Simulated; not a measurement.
# Timings for Zn8Te7Cl2: PBE, PBE0 and more

Zn8Te7Cl2 has 17 atoms, and is taken here with a charge of +1 and with spin multiplicity 2. A run at the PBE0-D4/def2-SVP level (466 basis functions) took 16 s, on one NVIDIA H100 GPU and 2 threads of an AMD EPYC 7R13 (Zen 3). Every run below took under a minute.

Neighbour distances: Zn–Te 2.49 to 2.84 Å, Zn–Zn 2.72 to 2.96 Å, Zn–Cl 2.29 to 2.43 Å. Single points, computed with an electronic-structure code. Settings: def2-SVP (466 functions); unrestricted; no search from other starts; density fitting; core potential. Hardware for each run: one NVIDIA H100 GPU and 2 threads of an AMD EPYC 7R13 (Zen 3).

| Method | Energy (hartree) | Wall time | Notes |
| --- | --- | --- | --- |
| BLYP-D4 | −17030.22139 | 10 s | started from an earlier run |
| PBE-D4 | −17027.38890 | 12 s | started from an earlier run |
| PBE0-D4 | −17027.81191 | 16 s |  |

No ratio to PBE-D4 is drawn for PBE0-D4, since the runs differ in settings.

The PBE0-D4 run was launched with `dft run in.yaml --threads 2 --pin off --events-out ev --progress --plain --max-ram 32768MiB --backend cuda --devices 0, --max-vram 18GiB`.

Times are wall-clock times, each measured once on a shared host, where other jobs can slow it. Other jobs may have used the GPU too. The program was a development build of December 2026, and later builds may differ in speed. The results hold for the settings shown, and need not be converged.
